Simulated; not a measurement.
# How long does RPA@PBE take for Cs7?

Cs7 has 7 atoms, and is taken here with a charge of −1 and with spin multiplicity 1. A run at the RPA@PBE/def2-TZVPD level (224 basis functions) needed 21 s, on 4 threads of an Arm Neoverse V1, building on an earlier run. Every run below took under a minute.

Neighbour distances: Cs–Cs 5.04 to 6.05 Å. Single points, run with an electronic-structure code. Settings: def2-TZVPD (224 functions); no search from other starts; core potential; started from an earlier run. Each one ran with 4 threads of an Arm Neoverse V1.

| Method | Energy (hartree) | Correlation energy (hartree) | HOMO–LUMO gap (eV) | Wall time | Notes |
| --- | --- | --- | --- | --- | --- |
| PBE | −141.16586 | – | 0.46 | 12 s | also forces |
| revPBE | −141.33038 | – | 0.45 | 12 s |  |
| r²SCAN | −141.15219 | – | 0.49 | 24 s |  |
| B3LYP | −141.15147 | – | 0.93 | 17 s |  |
| BHLYP | −140.66667 | – | 1.59 | 17 s |  |
| PBE0 | −141.10372 | – | 1.01 | 16 s |  |
| MP2 | −139.84273 | −0.85142 | – | 9.5 s | no frozen orbitals |
| RPA@PBE | −140.27560 | −1.31248 | – | 21 s | no frozen orbitals |

No ratio to PBE is drawn for the higher levels, since the runs differ in settings.

The RPA@PBE run was launched with `dft run in.yaml --threads 4 --pin off --events-out ev --progress --plain --max-ram 4787MiB`.

Times are wall-clock times, each measured once on a host shared with other jobs, which makes it rough. The times of the program are those of a development build of December 2026. The results hold for the settings shown, and need not be converged.
